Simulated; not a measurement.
# What PBE and HSE06 cost for AlSi22O48

The system is a supercell of composition AlSi22O48 with a charge of −4 per cell. A run at the HSE06 level (71 atoms, 1×1×1 k mesh) took 8.5 s, on one NVIDIA H100 GPU and 4 threads of an AMD EPYC 7R13 (Zen 3). Every run below took under ten seconds.

Cell: 71 atoms, edges of 10.042, 10.042 and 11.019 Å, angles of 90°, 90° and 120°, 13.55 Å³ per atom. Single points with forces, run with an electronic-structure code. Settings: spin-polarised; total moment held. Each run used one NVIDIA H100 GPU and 4 threads of an AMD EPYC 7R13 (Zen 3).
- PBE (plane waves to 420 eV with PAW (an earlier set); 1×1×1 shifted mesh): 2.1 s; gap 1.23 eV, largest force 0.029 eV/Å, net moment 1.00 μB
- r²SCAN (plane waves to 500 eV with PAW (an earlier set); 1×1×1 mesh): 2.3 s; gap 2.22 eV, largest force 0.782 eV/Å, net moment 1.00 μB
- HSE06 (plane waves to 420 eV with PAW (an earlier set); 1×1×1 mesh): 8.5 s; gap 3.62 eV, largest force 1.151 eV/Å, net moment 1.00 μB

No ratio to PBE is drawn for r²SCAN or HSE06, since the runs differ in settings.

Each time is the wall time of a single run on a host shared with other jobs, which makes it rough. Other jobs may have used the GPU too. The times of the program are those of a development build of December 2026. With spin, its times can include a search for a lower state. Gaps lie between the cell's highest filled and lowest empty level on the k mesh. The 1×1×1 mesh is coarse, and a denser one would cost more. Results belong to these settings; their convergence is not shown here.
